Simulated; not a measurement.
# Timings for CH5ClGeSe: PBE and B2PLYP

CH5ClGeSe has 9 atoms, and is taken here with a charge of +1 and with spin multiplicity 2. A run at the B2PLYP/ANO-RCC-VTZP level (220 basis functions) needed 35 s, on 4 threads of an Intel Xeon Platinum 8581C (Emerald Rapids). Every run below took under a minute.

Neighbour distances include: Ge–Se 2.33 Å, Ge–Cl 2.16 Å, C–Se 1.96 Å, Ge–H 1.53 to 1.54 Å. Single points with forces, computed with an electronic-structure code. Settings: unrestricted. Each one ran with 4 threads of an Intel Xeon Platinum 8581C (Emerald Rapids).

| Method | Basis | Energy (hartree) | Wall time | Notes |
| --- | --- | --- | --- | --- |
| PBE-D3(BJ) | STO-3G (55 functions) | −4922.53294 | 3.4 s |  |
| B2PLYP | ANO-RCC-VTZP (220 functions) | −5030.30929 | 35 s | 24 frozen orbitals |

No cost ratio is given, since the runs differ in settings.

The B2PLYP/ANO-RCC-VTZP run was launched with `dft run in.yaml --threads 4 --pin off --events-out ev --progress --plain --max-ram 10444MiB`.

Each time is the wall time of a single run on a shared host, where other jobs can slow it. The program was a development build of December 2026, and later builds may differ in speed. Unless noted, its times include a search for a lower state from other starts. Results belong to these settings; their convergence is not shown here.
